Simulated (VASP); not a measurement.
# What PBE and HSE06 cost for Y3GeBr

The system is a crystal of composition Y3GeBr. A run at the HSE06 level (5 atoms, 2×2×2 k mesh) finished in 15 min in VASP, with 1 MPI rank on an AMD EPYC (Zen 3).

Cell: 5 atoms, space group R3m, edges of 5.346 Å, angles of 88.6°, 30.53 Å³ per atom. Single points with forces and stress, run with VASP 6.6.1. Settings: no spin polarisation.

| Method | Basis | k mesh | Gap (eV) | Pressure (GPa) | Largest force (eV/Å) | Wall time | Hardware |
| --- | --- | --- | --- | --- | --- | --- | --- |
| PBE | PAW (Br, Ge_d, Y_sv), 520 eV | 4×4×4 | none | 6.2 | 4.504 | 70 s | 1 MPI rank, Intel Xeon Platinum 8259CL (Cascade Lake) |
| HSE06 | PAW (Br, Ge_d, Y_sv), 410 eV | 2×2×2 | none | 5.6 | 4.873 | 15 min | 1 MPI rank, AMD EPYC (Zen 3) |

No cost ratio is given, since the runs differ in hardware and settings. The forces show that the atoms are well away from equilibrium. The time of HSE06 includes a first step with PBE, which took 39 s.

Each step of the HSE06 run was launched with `mpirun -np 1 vasp_std > vasp.out`.

Times are wall-clock times, each measured once on a host shared with other jobs, which makes it rough. The 2×2×2 mesh is coarse, and a denser one would cost more. Results belong to these settings; their convergence is not shown here.
